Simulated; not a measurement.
# The cost of calculations on CuSnSi2H2

CuSnSi2H2 (SMILES [CuH-][Si+]1[SiH]=[Sn]1) has 6 atoms, and is taken here as neutral and with spin multiplicity 2. A run at the r²SCAN-D4/def2-SVP level (103 basis functions) needed 3.6 s, on 2 threads of an Intel Xeon 6975P-C (Granite Rapids).

Neighbour distances include: Sn–Si 2.42 to 2.57 Å, Cu–Si 2.28 Å, Si–Si 2.42 Å, Cu–H 1.58 Å. Single points, computed with an electronic-structure code. Settings: unrestricted. Each one ran with 2 threads of an Intel Xeon 6975P-C (Granite Rapids).

| Method | Basis | Energy (hartree) | Wall time | Notes |
| --- | --- | --- | --- | --- |
| r²SCAN-D4 | def2-SVP (103 functions) | −2434.53911 | 3.6 s | no search from other starts; core potential |
| HF | STO-3G (65 functions) | −8156.05248 | 40 s |  |

No cost ratio is given, since the runs differ in settings. ⟨S²⟩ of the unrestricted determinant reaches 2.77, against 0.75 for a pure spin state.

The r²SCAN-D4/def2-SVP run was launched with `dft run input.yaml --threads 2 --pin off --max-ram 4350MiB --events-out events.jsonl --progress --plain --runs-dir runs`.

Times are wall-clock times, each measured once on a host shared with other jobs, which makes it rough. The program was a development build of December 2026, and later builds may differ in speed. Unless noted, its times include a search for a lower state from other starts. The results hold for the settings shown, and need not be converged.
